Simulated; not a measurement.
# Timings for CH4BeSn: r²SCAN, CCSD(T) and more

CH4BeSn (SMILES [BeH][CH2][SnH]) has 7 atoms, and is taken here as neutral and with spin multiplicity 1. A run at the CCSD(T)/def2-TZVPP level (156 basis functions) needed 2.5 min, on 1 thread of an AMD EPYC (Zen 3). Every run below took under five minutes.

Neighbour distances include: Sn–C 2.22 Å, Be–C 1.66 Å, Sn–H 1.81 Å, C–H 1.11 to 1.12 Å. Single points, run with an electronic-structure code. Settings: core potential. Each one ran with 1 thread of an AMD EPYC (Zen 3).

| Method | Basis | Energy (hartree) | Correlation energy (hartree) | HOMO–LUMO gap (eV) | Dipole (D) | Wall time | Notes |
| --- | --- | --- | --- | --- | --- | --- | --- |
| PBE0 | def2-TZVPD (151 functions) | −269.45730 | – | 3.66 | 1.31 | 7.2 s | also forces |
| CCSD(T) | def2-TZVPP (156 functions) | −268.76970 | −0.60625 | – | – | 2.5 min | 5 frozen orbitals |

No cost ratio is given, since the runs differ in settings.

Another geometry was used too. Neighbour distances include: Sn–C 2.24 Å, Be–C 1.71 Å, Sn–H 1.84 Å, C–H 1.09 to 1.10 Å. Single point, computed with an electronic-structure code. Settings: def2-SVP (69 functions); no search from other starts; core potential. r²SCAN-D4 took 3.9 s on 1 thread of an AMD EPYC (Zen 3). Result: energy −269.49699 hartree.

The CCSD(T)/def2-TZVPP run was launched with `dft run input.yaml --threads 1 --pin off --max-ram 2610MiB --events-out events.jsonl --progress --plain --runs-dir runs`.

Times are wall-clock times, each measured once on a shared host, where other jobs can slow it. The times of the program are those of a development build of December 2026. Unless noted, its times include a search for a lower state from other starts. The results hold for the settings shown, and need not be converged.
